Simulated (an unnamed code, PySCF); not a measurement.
# Timings for C5H12O: CCSD(T) and more

C5H12O (SMILES CC(C)(C)CO) has 18 atoms, and is taken here as neutral and with spin multiplicity 1. A run at the CCSD(T)/def2-TZVPP level (354 basis functions) took 10 s in the unnamed code, on one NVIDIA H100 GPU and 2 threads of an AMD EPYC 7R13 (Zen 3).

Neighbour distances: C–O 1.41 Å, C–C 1.52 to 1.53 Å, O–H 0.96 Å, C–H 1.09 to 1.10 Å. Single points, run with the unnamed code. Hardware for each run: one NVIDIA H100 GPU and 2 threads of an AMD EPYC 7R13 (Zen 3).

| Method | Basis | Energy (hartree) | Correlation energy (hartree) | HOMO–LUMO gap (eV) | Dipole (D) | Wall time | Notes |
| --- | --- | --- | --- | --- | --- | --- | --- |
| LDA | def2-TZVPP (354 functions) | −270.66770 | – | 6.09 | – | 2.3 s |  |
| BLYP-D4 | def2-TZVPP (354 functions) | −272.97778 | – | 6.06 | – | 3.0 s |  |
| B97M-V | def2-TZVPP (354 functions) | −273.07449 | – | 6.77 | – | 4.2 s |  |
| r²SCAN-D4 | def2-TZVPP (354 functions) | −272.92994 | – | 7.14 | 1.53 | 4.1 s | also forces |
| HSE06-D4 | def2-TZVPP (354 functions) | −272.75745 | – | 7.77 | – | 3.2 s |  |
| PBE0-D4 | def2-TZVPP (354 functions) | −272.77464 | – | 8.55 | – | 2.4 s |  |
| ωB97X-V | def2-TZVPP (354 functions) | −273.01335 | – | 12.87 | – | 5.5 s |  |
| B2PLYP | def2-TZVPP (354 functions) | −272.84638 | – | – | – | 4.4 s | 6 frozen orbitals |
| MP2 | def2-QZVPP (702 functions) | −272.51183 | −1.20519 | – | – | 4.8 s | 6 frozen orbitals |
| RPA@PBE | def2-TZVPP (354 functions) | −273.10066 | −1.86533 | – | – | 6.0 s | 6 frozen orbitals |
| CCSD(T) | def2-TZVPP (354 functions) | −272.52771 | −1.23389 | – | – | 10 s | 6 frozen orbitals |

No ratio to LDA/def2-TZVPP is drawn for the higher levels, because of different settings or a GPU on a shared host. A busy host probably lengthened several of these runs.

Another geometry was used too. Neighbour distances: C–O 1.41 Å, C–C 1.53 to 1.54 Å, O–H 0.96 Å, C–H 1.09 to 1.10 Å. Single points, computed with PySCF 2.14.0. Settings: 6-31G* (108 functions). Each run used 1 thread of an Intel Xeon at 2.7 GHz.

| Method | Energy (hartree) | Correlation energy (hartree) | HOMO–LUMO gap (eV) | Dipole (D) | Notes |
| --- | --- | --- | --- | --- | --- |
| PBE | −272.59522 | – | 6.82 | 1.53 |  |
| r²SCAN | −272.79653 | – | 7.76 | 1.60 |  |
| B3LYP | −272.97118 | – | 8.87 | 1.60 |  |
| B2PLYP | −272.63316 | – | – | – | 6 frozen orbitals |
| CCSD(T) | −272.10330 | −0.92609 | – | – | 6 frozen orbitals |

The CCSD(T)/def2-TZVPP run was launched with `dft run in.yaml --threads 2 --pin off --events-out ev --progress --plain --max-ram 22528MiB --backend cuda --devices 0, --max-vram 18GiB`.

Each time is the wall time of a single run on a shared host, where other jobs can slow it. Other jobs may have used the GPU too. The times of the unnamed code are those of a development build of December 2026. Unless noted, its times include a search for a lower state from other starts. Results belong to these settings; their convergence is not shown here.
